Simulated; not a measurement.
How long does full CI take for BH?

BH has 2 atoms, and is taken here with a charge of −1 and with spin multiplicity 6, which need not be its ground state. A run at the full CI/aug-cc-pVDZ level (32 basis functions) finished in 21 s, on 1 thread of an AMD EPYC. Every run below took under a minute.

Neighbour distances: B–H 1.21 Å. Single points, run with an electronic-structure code.

Method    Basis                       Energy (hartree)  Correlation energy (hartree)  Wall time  Hardware                                            Notes
PBE       aug-cc-pVDZ (32 functions)  −24.94063         –                             6.0 s      1 thread, AMD EPYC                                  unrestricted
revPBE    aug-cc-pVDZ (32 functions)  −24.98155         –                             6.0 s      1 thread, AMD EPYC                                  unrestricted
r²SCAN    aug-cc-pVDZ (32 functions)  −24.97836         –                             8.5 s      1 thread, AMD EPYC                                  unrestricted
HF        aug-cc-pVDZ (32 functions)  −24.87569         –                             0.81 s     1 thread, AMD EPYC                                  unrestricted
B3LYP     aug-cc-pVDZ (32 functions)  −24.97204         –                             5.5 s      1 thread, AMD EPYC                                  unrestricted
PBE0      aug-cc-pVDZ (32 functions)  −24.94894         –                             6.0 s      1 thread, AMD EPYC                                  unrestricted
ωB97M-V   aug-cc-pVDZ (32 functions)  −24.94385         –                             7.5 s      1 thread, AMD EPYC                                  unrestricted
B2PLYP    aug-cc-pVDZ (32 functions)  −24.93444         –                             12 s       1 thread, AMD EPYC                                  1 frozen orbital; unrestricted
MP2       pcseg-2 (44 functions)      −24.83690         −0.02953                      3.8 s      1 thread, AMD EPYC                                  no frozen orbitals; unrestricted; also forces
RPA@PBE   aug-cc-pVDZ (32 functions)  −24.95776         −0.08934                      16 s       1 thread, AMD EPYC                                  1 frozen orbital; unrestricted
CCSD      aug-cc-pVDZ (32 functions)  −24.90483         −0.02914                      6.5 s      1 thread, AMD EPYC                                  1 frozen orbital; unrestricted
CCSD(T)   aug-cc-pVDZ (32 functions)  −24.90520         −0.02951                      7.5 s      1 thread, AMD EPYC                                  1 frozen orbital; unrestricted
CCSD(T)   aug-cc-pVTZ (69 functions)  −24.92556         −0.03440                      9.6 s      1 thread, AMD EPYC 7R13 (Zen 3)                     1 frozen orbital; unrestricted; also forces
CCSDT(Q)  aug-cc-pVDZ (32 functions)  −24.90535         −0.02966                      12 s       1 thread, AMD EPYC                                  1 frozen orbital; unrestricted
CCSDT(Q)  aug-cc-pVTZ (69 functions)  −24.92578         −0.03462                      3.1 s      1 × NVIDIA H100 + 2 threads, AMD EPYC 7R13 (Zen 3)  1 frozen orbital; unrestricted
full CI   aug-cc-pVDZ (32 functions)  −24.90534         –                             21 s       1 thread, AMD EPYC                                  1 frozen orbital; restricted open-shell

No ratio to PBE/aug-cc-pVDZ is drawn for the higher levels, because of different hardware or settings or searches for a lower state. The highest filled level lies above zero in at least one run, where the extra charge is then held only by the finite basis. CCSDT(Q)/aug-cc-pVTZ lies 0.22 millihartree below CCSD(T)/aug-cc-pVTZ. A busy host probably lengthened several of these runs.

The full CI/aug-cc-pVDZ run was launched with:
    dft run in.yaml --threads 1 --pin off --events-out ev --progress --plain --max-ram 2393MiB

Each time is the wall time of a single run on a shared host, where other jobs can slow it. Other jobs may have used the GPU too. The times of the program are those of a development build of December 2026. Unless noted, its times include a search for a lower state from other starts. Results belong to these settings; their convergence is not shown here.
